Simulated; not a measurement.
# C4H8N2 at 3 levels of theory: results, times and hardware

C4H8N2 (SMILES N#CCCCN) has 14 atoms, and is taken here as neutral and with spin multiplicity 1. A run at the CCSD(T)/def2-SVP level (124 basis functions) took 20 s, on 2 threads of an Intel Xeon at 2.7 GHz. Every run below took under a minute.

Neighbour distances: C–N 1.16 to 1.46 Å, C–C 1.46 to 1.54 Å, N–H 1.02 Å, C–H 1.10 to 1.11 Å. Single points, run with an electronic-structure code. Hardware for each run: 2 threads of an Intel Xeon at 2.7 GHz.
- MP2 (def2-TZVPP, 298 functions; 6 frozen orbitals): 11 s; energy −266.19357 hartree, correlation energy −1.07208 hartree
- CCSD(T) (def2-SVP, 124 functions; 6 frozen orbitals): 20 s; energy −265.78191 hartree, correlation energy −0.96145 hartree

No cost ratio is given, since the runs differ in settings.

Another geometry was used too. Neighbour distances: C–N 1.14 to 1.46 Å, C–C 1.44 to 1.53 Å, N–H 1.01 to 1.02 Å, C–H 1.09 to 1.10 Å. Single point, computed with an electronic-structure code. Settings: def2-SVP (124 functions); no search from other starts. r²SCAN-D4 took 2.0 s on 2 threads of an Intel Xeon at 2.7 GHz. Result: energy −266.36423 hartree.

The CCSD(T)/def2-SVP run was launched with `dft run input.yaml --threads 2 --pin off --max-ram 4350MiB --events-out events.jsonl --progress --plain --runs-dir runs`.

Times are wall-clock times, each measured once on a host shared with other jobs, which makes it rough. The program was a development build of December 2026, and later builds may differ in speed. Unless noted, its times include a search for a lower state from other starts. The results hold for the settings shown, and need not be converged.
